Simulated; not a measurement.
# Timings for InSi2HCl2: HF and r²SCAN

InSi2HCl2 (SMILES [Si][SiH][Cl]->[In][Cl]) has 6 atoms, and is taken here as neutral and with spin multiplicity 3, which need not be its ground state. A run at the r²SCAN-D4/def2-SVP level (103 basis functions) took 20 s, on 1 thread of an AMD EPYC (Zen 3). Every run below took under a minute.

Neighbour distances: In–Cl 2.53 to 2.86 Å, Si–Cl 2.20 Å, Si–Si 2.22 Å, Si–H 1.48 Å. Single points, run with an electronic-structure code. Settings: unrestricted. Each one ran with 1 thread of an AMD EPYC (Zen 3).

| Method | Basis | Energy (hartree) | Wall time | Notes |
| --- | --- | --- | --- | --- |
| r²SCAN-D4 | def2-SVP (103 functions) | −1689.63563 | 20 s | no search from other starts; core potential |
| HF | STO-3G (64 functions) | −7163.81901 | 19 s |  |

No cost ratio is given, since the runs differ in settings. ⟨S²⟩ of the unrestricted determinant reaches 2.17, against 2.00 for a pure spin state.

The r²SCAN-D4/def2-SVP run was launched with `dft run input.yaml --threads 1 --pin off --max-ram 2610MiB --events-out events.jsonl --progress --plain --runs-dir runs`.

Each time is the wall time of a single run on a shared host, where other jobs can slow it. The program was a development build of December 2026, and later builds may differ in speed. Unless noted, its times include a search for a lower state from other starts. Results belong to these settings; their convergence is not shown here.
